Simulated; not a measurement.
# The cost of calculations on C2

C2 has 2 atoms, and is taken here with a charge of +1 and with spin multiplicity 4, which need not be its ground state. A run at the SC-NEVPT2(3,9)/def2-SVP level (28 basis functions) finished in 0.99 s, on 1 thread of an Arm Neoverse N1.

Neighbour distances: C–C 1.30 Å. Single points, computed with an electronic-structure code.

| Method | Basis | Energy (hartree) | Correlation energy (hartree) | Wall time | Hardware | Notes |
| --- | --- | --- | --- | --- | --- | --- |
| BLYP | cc-pVTZ (60 functions) | −75.48705 | – | 1.4 s | 1 thread, Arm Neoverse V1 | unrestricted |
| PBE | cc-pVTZ (60 functions) | −75.39610 | – | 1.9 s | 1 thread, Arm Neoverse V1 | unrestricted |
| r²SCAN | cc-pVTZ (60 functions) | −75.45248 | – | 3.1 s | 1 thread, AMD EPYC 7R13 (Zen 3) | unrestricted |
| HF | cc-pVTZ (60 functions) | −75.12829 | – | 0.96 s | 1 thread, Arm Neoverse V1 | unrestricted |
| B3LYP | cc-pVTZ (60 functions) | −75.49716 | – | 0.78 s | 1 thread, Arm Neoverse V1 | unrestricted |
| PBE0 | cc-pVTZ (60 functions) | −75.39730 | – | 1.1 s | 1 thread, AMD EPYC 7R13 (Zen 3) | unrestricted |
| ωB97M-V | cc-pVTZ (60 functions) | −75.47944 | – | 2.9 s | 1 thread, AMD EPYC 7R13 (Zen 3) | unrestricted |
| B2PLYP | cc-pVTZ (60 functions) | −75.43529 | – | 2.8 s | 1 thread, Arm Neoverse V1 | 2 frozen orbitals; unrestricted |
| RPA@PBE | cc-pVTZ (60 functions) | −75.46775 | −0.37367 | 2.0 s | 1 thread, Arm Neoverse V1 | 2 frozen orbitals; unrestricted |
| SC-NEVPT2(3,9) | def2-SVP (28 functions) | −75.15476 | – | 0.99 s | 1 thread, Arm Neoverse N1 | frozen core; restricted open-shell; no search from other starts |

No ratio to PBE/cc-pVTZ is drawn for the higher levels, because of different hardware or settings or searches for a lower state.

The SC-NEVPT2(3,9)/def2-SVP run was launched with `dft run in.yaml --threads 1 --pin off --events-out ev --progress --plain --max-ram 2393MiB`.

Each time is the wall time of a single run on a host shared with other jobs, which makes it rough. The times of the program are those of a development build of December 2026. Unless noted, its times include a search for a lower state from other starts. Results belong to these settings; their convergence is not shown here.
